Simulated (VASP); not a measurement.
# How long does r²SCAN take for Ca?

The system is a crystal of composition Ca. A run at the r²SCAN level (2 atoms, 6×6×6 k mesh) took 89 s in VASP, with 1 MPI rank on an Intel Xeon 6975P-C (Granite Rapids).

Cell: 2 atoms, space group I4_1/amd, edges of 5.218 Å, angles of 97.4°, 97.4° and 137.8°, 44.51 Å³ per atom. Single points with forces and stress, computed with VASP 6.6.1. Settings: a 6×6×6 k mesh; no spin polarisation.
- PBEsol (plane waves to 500 eV with PAW (Ca_sv)): 37 s with 1 MPI rank on an Intel Xeon; no gap, pressure −1.1 GPa
- r²SCAN (plane waves to 520 eV with PAW (Ca_sv)): 89 s with 1 MPI rank on an Intel Xeon 6975P-C (Granite Rapids); no gap, pressure −0.6 GPa

No ratio is drawn from the two times, since the runs differ in hardware and settings. The time of r²SCAN includes a first step with PBE, which took 17 s.

Each step of the r²SCAN run was launched with `mpirun -np 1 vasp_std > vasp.out`.

Each time is the wall time of a single run on a shared host, where other jobs can slow it. Results belong to these settings; their convergence is not shown here.
